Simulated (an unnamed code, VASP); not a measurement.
# The cost of calculations on Au2TeO3

The system is a crystal of composition Au2TeO3. A relaxation of cell and atoms at the r²SCAN+rVV10 level (6 atoms, 12×12×4 k mesh) needed 1.9 h in VASP, with 1 MPI rank on an Intel Xeon.

Starting cell: 6 atoms, space group P3m1, edges of 3.571, 3.571 and 7.574 Å, angles of 90°, 90° and 120°, 13.94 Å³ per atom. Relaxation of cell and atoms, run with VASP 6.6.1. Settings: plane waves to 660 eV with PAW (Au, O, Te); a 12×12×4 k mesh; no spin polarisation. r²SCAN+rVV10 took 1.9 h with 1 MPI rank on an Intel Xeon. Result: relaxed volume 14.05 Å³/atom, no gap.

The time of r²SCAN+rVV10 includes a first relaxation with PBE, which took 27 min.

Starting cell: 6 atoms, edges of 3.532, 3.565 and 7.599 Å, angles of 90.2°, 90° and 119.3°, 13.91 Å³ per atom. Relaxation of cell and atoms, computed with the unnamed code. Further output: fields on a grid. Settings: plane waves to 420 eV with PAW; a 6×6×2 k mesh; no spin polarisation; PBEsol. Result: relaxed volume 16.14 Å³/atom, gap 1.13 eV.

Each step of the r²SCAN+rVV10 run was launched with `mpirun -np 1 vasp_std > vasp.out`.

Times are wall-clock times, each measured once on a host shared with other jobs, which makes it rough. Gaps are read on the k mesh, which can miss the band edges. Results belong to these settings; their convergence is not shown here.
